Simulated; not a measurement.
# What PBE and CCSDT(Q) cost for CGeO

CGeO has 3 atoms, and is taken here as neutral and with spin multiplicity 3, which need not be its ground state. A run at the CCSDT(Q)/cc-pVTZ level (103 basis functions) took 76 s, on one NVIDIA H100 GPU and 2 threads of an AMD EPYC 7R13 (Zen 3). Every run below took under five minutes.

Neighbour distances: Ge–O 1.62 Å, Ge–C 1.91 Å. Single points, run with an electronic-structure code.

| Method | Basis | Energy (hartree) | Correlation energy (hartree) | Dipole (D) | Wall time | Hardware | Notes |
| --- | --- | --- | --- | --- | --- | --- | --- |
| PBE | cc-pVTZ (103 functions) | −2189.77805 | – | – | 7.0 s | 1 × NVIDIA H100 + 2 threads, AMD EPYC 7R13 (Zen 3) | unrestricted |
| revPBE | cc-pVTZ (103 functions) | −2190.02841 | – | – | 3.5 s | 1 × NVIDIA H100 + 2 threads, AMD EPYC 7R13 (Zen 3) | unrestricted |
| r²SCAN | cc-pVTZ (103 functions) | −2190.14389 | – | 0.60 | 8.5 s | 1 × NVIDIA H100 + 2 threads, AMD EPYC 7R13 (Zen 3) | unrestricted; also forces |
| HF | cc-pVTZ (103 functions) | −2187.97897 | – | – | 8.0 s | 1 thread, AMD EPYC 7R13 (Zen 3) | unrestricted |
| B3LYP | cc-pVTZ (103 functions) | −2190.25022 | – | – | 6.5 s | 1 × NVIDIA H100 + 2 threads, AMD EPYC 7R13 (Zen 3) | unrestricted |
| PBE0 | cc-pVTZ (103 functions) | −2189.81173 | – | 0.73 | 7.5 s | 1 × NVIDIA H100 + 2 threads, AMD EPYC 7R13 (Zen 3) | unrestricted; also forces |
| ωB97M-V | cc-pVTZ (103 functions) | −2190.05339 | – | 0.84 | 7.5 s | 1 × NVIDIA H100 + 2 threads, AMD EPYC 7R13 (Zen 3) | unrestricted; also forces |
| B2PLYP | cc-pVTZ (103 functions) | −2189.71960 | – | – | 7.0 s | 1 × NVIDIA H100 + 2 threads, AMD EPYC 7R13 (Zen 3) | 16 frozen orbitals; unrestricted |
| MP2 | cc-pVDZ (55 functions) | −2188.23331 | −0.37115 | – | 6.0 s | 1 thread, Arm Neoverse V1 | 16 frozen orbitals; restricted open-shell |
| RPA@PBE | cc-pVTZ (103 functions) | −2188.65739 | −0.74116 | – | 7.0 s | 1 × NVIDIA H100 + 2 threads, AMD EPYC 7R13 (Zen 3) | 16 frozen orbitals; unrestricted |
| SC-NEVPT2(4,9) | 6-31G (47 functions) | −2187.76333 | – | – | 29 s | 1 thread, Arm Neoverse V1 | frozen core; restricted open-shell; density fitting; also forces |
| CCSD(T) | cc-pVTZ (103 functions) | −2188.46347 | −0.48448 | – | 21 s | 1 × NVIDIA H100 + 2 threads, AMD EPYC 7R13 (Zen 3) | 16 frozen orbitals; unrestricted; also forces |
| CCSDT(Q) | cc-pVTZ (103 functions) | −2188.46833 | −0.48934 | – | 76 s | 1 × NVIDIA H100 + 2 threads, AMD EPYC 7R13 (Zen 3) | 16 frozen orbitals; unrestricted |

No ratio to PBE/cc-pVTZ is drawn for the higher levels, because of different hardware or settings or searches for a lower state. CCSDT(Q)/cc-pVTZ lies 4.86 millihartree below CCSD(T)/cc-pVTZ.

The CCSDT(Q)/cc-pVTZ run was launched with `dft run in.yaml --threads 2 --pin off --events-out ev --progress --plain --max-ram 24576MiB --backend cuda --devices 0, --max-vram 18GiB`.

Times are wall-clock times, each measured once on a host shared with other jobs, which makes it rough. Other jobs may have used the GPU too. The times of the program are those of a development build of December 2026. Unless noted, its times include a search for a lower state from other starts. Results belong to these settings; their convergence is not shown here.
